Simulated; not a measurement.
# Timings for CH6OSiZn: LDA, CCSD(T) and more

CH6OSiZn (SMILES C[SiH2][Zn][OH]) has 10 atoms, and is taken here as neutral and with spin multiplicity 1. A run at the CCSD(T)/def2-TZVPP level (252 basis functions) took 2.8 min, on 4 threads of an Arm Neoverse V1. Every run below took under five minutes.

Neighbour distances include: Zn–Si 2.35 Å, Zn–O 1.79 Å, Si–C 1.88 Å, Si–H 1.49 Å. Single points, run with an electronic-structure code. Each one ran with 4 threads of an Arm Neoverse V1.

| Method | Basis | Energy (hartree) | Correlation energy (hartree) | HOMO–LUMO gap (eV) | Dipole (D) | Wall time | Notes |
| --- | --- | --- | --- | --- | --- | --- | --- |
| LDA | def2-TZVPP (252 functions) | −2180.92339 | – | 5.01 | – | 1.4 s |  |
| BLYP-D4 | def2-TZVPP (252 functions) | −2185.97725 | – | 4.96 | – | 2.3 s |  |
| B97M-V | def2-TZVPP (252 functions) | −2185.46620 | – | 5.35 | – | 9.5 s |  |
| r²SCAN-D4 | def2-TZVPP (252 functions) | −2185.81780 | – | 5.54 | 1.73 | 5.5 s | also forces |
| HSE06-D4 | def2-TZVPP (252 functions) | −2185.40549 | – | 6.13 | – | 3.9 s |  |
| PBE0-D4 | def2-TZVPP (252 functions) | −2185.42037 | – | 6.88 | – | 3.6 s |  |
| r²SCAN0-D4 | def2-TZVPP (252 functions) | −2185.75911 | – | 7.20 | – | 6.0 s |  |
| B2PLYP | def2-TZVPP (252 functions) | −2185.42873 | – | – | – | 6.0 s | 16 frozen orbitals |
| MP2 | def2-QZVPP (464 functions) | −2184.24097 | −1.14108 | – | – | 21 s | 16 frozen orbitals |
| RPA@PBE | def2-TZVPP (252 functions) | −2184.53705 | −1.57200 | – | – | 5.5 s | 16 frozen orbitals |
| CCSD(T) | def2-TZVPP (252 functions) | −2184.12853 | −1.08574 | – | – | 2.8 min | 16 frozen orbitals |

On like hardware and at like settings, B2PLYP/def2-TZVPP took about 4.3 times as long as LDA/def2-TZVPP, RPA@PBE/def2-TZVPP about 3.9 times and CCSD(T)/def2-TZVPP about 120 times. No ratio to LDA/def2-TZVPP is drawn for r²SCAN-D4/def2-TZVPP or MP2/def2-QZVPP, since the runs differ in settings.

The CCSD(T)/def2-TZVPP run was launched with `dft run in.yaml --threads 4 --pin off --events-out ev --progress --plain --max-ram 10444MiB`.

Times are wall-clock times, each measured once on a host shared with other jobs, which makes it rough. The times of the program are those of a development build of December 2026. Unless noted, its times include a search for a lower state from other starts. Results belong to these settings; their convergence is not shown here.
